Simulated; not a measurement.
# The cost of calculations on YbCl2

The system is a crystal of composition YbCl2. A run at the HSE06 level (3 atoms, 6×6×6 k mesh) took 6.6 min, on 1 thread of an Intel Xeon 6975P-C (Granite Rapids). Every run below took under ten minutes.

Cell: 3 atoms, space group Fm-3m, edges of 4.784 Å, angles of 60°, 25.81 Å³ per atom. Single points, computed with an electronic-structure code. Settings: no spin polarisation. Hardware for each run: 1 thread of an Intel Xeon 6975P-C (Granite Rapids).

| Method | Basis | k mesh | Gap (eV) | Pressure (GPa) | Wall time | Notes |
| --- | --- | --- | --- | --- | --- | --- |
| PBE | PAW, 420 eV | 8×8×8 | 0.77 | 0.0 | 18 s | also forces, stress, bands on a path, DOS, Bader charges and populations |
| r²SCAN | PAW, 500 eV | 8×8×8 | 1.06 | – | 6.0 s | started from an earlier run; also analysis of states |
| HSE06 | PAW, 420 eV | 6×6×6 | 3.40 | 0.2 | 6.6 min | also forces, stress, bands on a path, DOS and populations |

No ratio to PBE is drawn for r²SCAN or HSE06, since the runs differ in settings.

The HSE06 run was launched with `dft run input.yaml --threads 1 --pin off --max-ram 2560MiB --backend cpu --events-out ev --progress --plain --runs-dir out`.

Each time is the wall time of a single run on a shared host, where other jobs can slow it. The program was a development build of December 2026, and later builds may differ in speed. Gaps are read on the k mesh, which can miss the band edges. The results hold for the settings shown, and need not be converged.
